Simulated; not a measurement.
# Timings for ScHBr2: PBE and r²SCAN

The system is a crystal of composition ScHBr2. A run at the r²SCAN level (4 atoms, 6×6×8 k mesh) finished in 14 s, on 1 thread of an Arm Neoverse V1, building on an earlier run. Every run below took under a minute.

Cell: 4 atoms, space group P4/mmm, edges of 5.272, 5.272 and 3.929 Å, angles of 90°, 27.30 Å³ per atom. Single points with analysis of states, run with an electronic-structure code. Settings: a 6×6×8 k mesh; no spin polarisation; started from an earlier run. Each one ran with 1 thread of an Arm Neoverse V1.

| Method | Basis | Gap (eV) | Wall time |
| --- | --- | --- | --- |
| PBE | PAW, 420 eV | 1.72 | 6.5 s |
| r²SCAN | PAW, 500 eV | 2.15 | 14 s |

No cost ratio is given, since the runs differ in settings.

The r²SCAN run was launched with `dft run input.yaml --threads 1 --pin off --max-ram 2048MiB --backend cpu --events-out ev --progress --plain --runs-dir out`.

Each time is the wall time of a single run on a host shared with other jobs, which makes it rough. The program was a development build of December 2026, and later builds may differ in speed. Gaps are read on the k mesh, which can miss the band edges. Results belong to these settings; their convergence is not shown here.
